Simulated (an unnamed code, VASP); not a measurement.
# BaTl2Br4 at 2 levels of theory: results, times and hardware

The system is a crystal of composition BaTl2Br4. A relaxation of cell and atoms at the r²SCAN+rVV10 level (7 atoms, 6×6×6 k mesh) needed 79 s in the unnamed code, on 4 threads of an Arm Neoverse V2.

Starting cell: 7 atoms, space group R-3m, edges of 11.332 Å, angles of 27.8°, 39.97 Å³ per atom. Relaxation of cell and atoms, run with the unnamed code. Settings: plane waves to 500 eV with PAW; a 6×6×6 k mesh; no spin polarisation. r²SCAN+rVV10 took 79 s on 4 threads of an Arm Neoverse V2. Result: relaxed volume 40.68 Å³/atom, gap 3.57 eV.

The cell is the same as at the start above. Single point with forces and stress, computed with VASP 6.6.1. Settings: plane waves to 500 eV with PAW (Ba_sv, Br, Tl_d); a 6×6×6 k mesh; no spin polarisation; PBEsol. Result: gap 3.31 eV, pressure 0.2 GPa, largest force 0.036 eV/Å.

The r²SCAN+rVV10 run was launched with `dft run input.yaml --threads 4 --pin off --max-ram 4608MiB --backend cpu --events-out ev --progress --plain --runs-dir out`.

Times are wall-clock times, each measured once on a shared host, where other jobs can slow it. The unnamed code was a development build of December 2026, and later builds may differ in speed. Gaps are read on the k mesh, which can miss the band edges. Results belong to these settings; their convergence is not shown here.
